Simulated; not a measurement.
# BGeSiH7O at 3 levels of theory: results, times and hardware

BGeSiH7O (SMILES [BH2][GeH2][SiH2]O) has 11 atoms, and is taken here as neutral and with spin multiplicity 1. A run at the CCSD(T)/def2-SVP level (113 basis functions) finished in 7.8 s, on 2 threads of an Intel Xeon 6975P-C (Granite Rapids). Every run below took under ten seconds.

Neighbour distances include: Ge–Si 2.42 Å, B–Ge 2.05 Å, Si–O 1.67 Å, Ge–H 1.55 Å. Single points, run with an electronic-structure code. Each one ran with 2 threads of an Intel Xeon 6975P-C (Granite Rapids).
- MP2 (def2-TZVPP, 250 functions; 16 frozen orbitals): 5.4 s; energy −2468.71691 hartree, correlation energy −0.72984 hartree
- CCSD(T) (def2-SVP, 113 functions; 16 frozen orbitals): 7.8 s; energy −2468.15599 hartree, correlation energy −0.66754 hartree

No cost ratio is given, since the runs differ in settings.

Another geometry was used too. Neighbour distances include: Ge–Si 2.34 Å, B–Ge 2.00 Å, Si–O 1.62 Å, Ge–H 1.51 to 1.52 Å. Single point, computed with an electronic-structure code. Settings: def2-SVP (113 functions); no search from other starts. r²SCAN-D4 took 1.2 s on 2 threads of an Intel Xeon 6975P-C (Granite Rapids). Result: energy −2470.24034 hartree, HOMO–LUMO gap 3.63 eV.

The CCSD(T)/def2-SVP run was launched with `dft run input.yaml --threads 2 --pin off --max-ram 5220MiB --events-out events.jsonl --progress --plain --runs-dir runs`.

Each time is the wall time of a single run on a host shared with other jobs, which makes it rough. The program was a development build of December 2026, and later builds may differ in speed. Unless noted, its times include a search for a lower state from other starts. Results belong to these settings; their convergence is not shown here.
